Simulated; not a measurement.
# What HF and r²SCAN cost for KN2

KN2 has 3 atoms, and is taken here with a charge of +1 and with spin multiplicity 1. A run at the r²SCAN-D4/def2-SVP level (52 basis functions) finished in 0.54 s, on 1 thread of an AMD EPYC 9R45 (Zen 5).

Neighbour distances: K–N 2.72 to 2.81 Å, N–N 1.09 Å. Single points, computed with an electronic-structure code. Each one ran with 1 thread of an AMD EPYC 9R45 (Zen 5).
- r²SCAN-D4 (def2-SVP, 52 functions; no search from other starts): 0.54 s; energy −709.01409 hartree
- HF (STO-3G, 23 functions): 0.08 s; energy −700.50830 hartree

No cost ratio is given, since the runs differ in settings.

The r²SCAN-D4/def2-SVP run was launched with `dft run input.yaml --threads 1 --pin off --max-ram 2610MiB --events-out events.jsonl --progress --plain --runs-dir runs`.

Times are wall-clock times, each measured once on a shared host, where other jobs can slow it. The program was a development build of December 2026, and later builds may differ in speed. Unless noted, its times include a search for a lower state from other starts. Results belong to these settings; their convergence is not shown here.
